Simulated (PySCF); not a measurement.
# The cost of calculations on C6H11FO

C6H11FO (SMILES CC1COCCC1F) has 19 atoms, and is taken here as neutral and with spin multiplicity 1. An NMR calculation at the PBE0/pcSseg-1 level (191 basis functions) needed 27 s in PySCF, on 1 thread of an Arm Neoverse V1. Every run below took under a minute.

Neighbour distances: C–F 1.39 Å, C–O 1.41 Å, C–C 1.53 to 1.54 Å, C–H 1.09 to 1.10 Å. NMR calculations with field gradients, run with PySCF 2.14.0 (with in-house routines). Settings: density fitting. Each run used 1 thread of an Arm Neoverse V1.

| Method | Basis | Mean C shielding (ppm) | Mean H shielding (ppm) | HOMO–LUMO gap (eV) | Wall time | Notes |
| --- | --- | --- | --- | --- | --- | --- |
| revPBE | 6-31G (94 functions) | 145.6 | 30.28 | 6.94 | 21 s |  |
| PBE0 | pcSseg-1 (191 functions) | 134.3 | 29.10 | 8.61 | 27 s |  |
| mPW1PW91 | 6-311G** (210 functions) | 137.4 | 29.38 | 8.79 | 31 s | continuum solvent, acetonitrile |

No ratio to revPBE/6-31G is drawn for PBE0/pcSseg-1 or mPW1PW91/6-311G**, since the runs differ in settings.

Each time is the wall time of a single run on a host shared with other jobs, which makes it rough. Results belong to these settings; their convergence is not shown here.
